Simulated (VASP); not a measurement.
GeSi7O16 at 3 levels of theory: results, times and hardware

The system is a periodic cell of composition GeSi7O16. A run at the HSE06 level (72 atoms, 1×1×1 k mesh) took 8.1 min in VASP, on one NVIDIA H100 GPU and 4 MPI ranks on an AMD EPYC 7R13 (Zen 3).

Cell: 72 atoms, space group P1, edges of 8.448, 8.446 and 8.116 Å, angles of 90°, 8.04 Å³ per atom. Single points with forces and stress, run with VASP 6.6.1. Settings: no spin polarisation.

Method  Basis                      k mesh         Gap (eV)  Pressure (GPa)  Largest force (eV/Å)  Wall time  Hardware                                               Notes
PBEsol  PAW (Ge_d, O, Si), 600 eV  1×1×1 shifted  5.14      0.2             0.050                 33 min     1 MPI rank, Intel Xeon Platinum 8259CL (Cascade Lake)  symmetry off; also fields on a grid
r²SCAN  PAW (Ge_d, O, Si), 660 eV  1×1×1          5.22      −2.8            0.093                 11 min     1 MPI rank, AMD EPYC (Zen 5)
HSE06   PAW (Ge_d, O, Si), 520 eV  1×1×1          6.51      −4.9            0.186                 8.1 min    1 × NVIDIA H100 + 4 MPI ranks, AMD EPYC 7R13 (Zen 3)   PRECFOCK = Fast

No ratio to PBEsol is drawn for r²SCAN or HSE06, since the runs differ in hardware and settings. The times of r²SCAN and HSE06 include a first step with PBE, which took 3.1 min and 2.2 min. A busy host probably lengthened the run of HSE06.

Each step of the HSE06 run was launched with:
    mpirun -np 4 vasp_gam > vasp.out

Times are wall-clock times, each measured once on a shared host, where other jobs can slow it. Other jobs may have used the GPU too. Gaps are read on the k mesh, which can miss the band edges. The 1×1×1 mesh is coarse, and a denser one would cost more. Results belong to these settings; their convergence is not shown here.
